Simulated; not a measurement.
# InGaSiH4F at 2 levels of theory: results, times and hardware

InGaSiH4F has 8 atoms, and is taken here with a charge of +1 and with spin multiplicity 3, which need not be its ground state. A run at the PBE0/def2-TZVPD level (229 basis functions) took 1.8 min, on 2 threads of an Arm Neoverse V2.

Neighbour distances include: In–F 2.27 Å, Ga–Si 2.41 Å, Ga–F 1.92 Å, Ga–H 1.57 Å. Single point, computed with an electronic-structure code. Settings: def2-TZVPD (229 functions); unrestricted; core potential. PBE0 took 1.8 min on 2 threads of an Arm Neoverse V2. Result: energy −2506.00977 hartree.

Another geometry was used too. Neighbour distances include: In–F 2.40 Å, Ga–Si 2.46 Å, Ga–F 2.07 Å, Ga–H 1.63 Å. Single point, run with an electronic-structure code. Settings: def2-SVP (110 functions); unrestricted; no search from other starts; core potential. r²SCAN-D4 took 5.4 s on 2 threads of an Arm Neoverse V2. Result: energy −2505.98645 hartree.

The PBE0/def2-TZVPD run was launched with `dft run input.yaml --threads 2 --pin off --max-ram 4350MiB --events-out events.jsonl --progress --plain --runs-dir runs`.

Each time is the wall time of a single run on a host shared with other jobs, which makes it rough. The times of the program are those of a development build of December 2026. Unless noted, its times include a search for a lower state from other starts. Results belong to these settings; their convergence is not shown here.
